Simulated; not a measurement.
# What HF and r²SCAN cost for C3H5Be

C3H5Be (SMILES [Be][C](=C)C) has 9 atoms, and is taken here as neutral and with spin multiplicity 2. A run at the r²SCAN-D4/def2-SVP level (76 basis functions) finished in 3.6 s, on 1 thread of an Intel Xeon Platinum 8375C (Ice Lake). Every run below took under ten seconds.

Neighbour distances: C–C 1.33 to 1.50 Å, Be–C 1.71 Å, C–H 1.08 to 1.09 Å. Single points, run with an electronic-structure code. Settings: unrestricted. Each one ran with 1 thread of an Intel Xeon Platinum 8375C (Ice Lake).
- r²SCAN-D4 (def2-SVP, 76 functions; no search from other starts): 3.6 s; energy −131.79056 hartree
- HF (STO-3G, 25 functions): 0.34 s; energy −129.46989 hartree

No cost ratio is given, since the runs differ in settings. ⟨S²⟩ of the unrestricted determinant reaches 1.00, against 0.75 for a pure spin state.

The r²SCAN-D4/def2-SVP run was launched with `dft run input.yaml --threads 1 --pin off --max-ram 2610MiB --events-out events.jsonl --progress --plain --runs-dir runs`.

Times are wall-clock times, each measured once on a shared host, where other jobs can slow it. The times of the program are those of a development build of December 2026. Unless noted, its times include a search for a lower state from other starts. Results belong to these settings; their convergence is not shown here.
